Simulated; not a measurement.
# What r²SCAN and PBE0 cost for C2HFMg2

C2HFMg2 has 6 atoms, and is taken here as neutral and with spin multiplicity 3, which need not be its ground state. A run at the PBE0/def2-TZVPD level (193 basis functions) took 20 s, on 1 thread of an Arm Neoverse V1.

Neighbour distances include: Mg–Mg 3.03 Å, Mg–F 1.94 Å, Mg–C 2.31 Å, C–C 1.22 Å. Single points, run with an electronic-structure code. Settings: unrestricted. Hardware for each run: 1 thread of an Arm Neoverse V1.

| Method | Basis | Energy (hartree) | Wall time | Notes |
| --- | --- | --- | --- | --- |
| r²SCAN-D4 | def2-SVP (83 functions) | −576.39859 | 5.1 s | no search from other starts |
| HF | STO-3G (34 functions) | −567.53780 | 0.64 s |  |

No cost ratio is given, since the runs differ in settings. ⟨S²⟩ of the unrestricted determinant reaches 2.19, against 2.00 for a pure spin state.

Another geometry was used too. Neighbour distances include: Mg–Mg 3.02 Å, Mg–F 1.92 Å, Mg–C 2.26 Å, C–C 1.23 Å. Single point with forces, computed with an electronic-structure code. Settings: def2-TZVPD (193 functions); unrestricted. PBE0 took 20 s on 1 thread of an Arm Neoverse V1. Result: energy −576.48688 hartree, dipole 1.17 D.

The PBE0/def2-TZVPD run was launched with `dft run input.yaml --threads 1 --pin off --max-ram 2610MiB --events-out events.jsonl --progress --plain --runs-dir runs`.

Times are wall-clock times, each measured once on a shared host, where other jobs can slow it. The program was a development build of December 2026, and later builds may differ in speed. Unless noted, its times include a search for a lower state from other starts. Results belong to these settings; their convergence is not shown here.
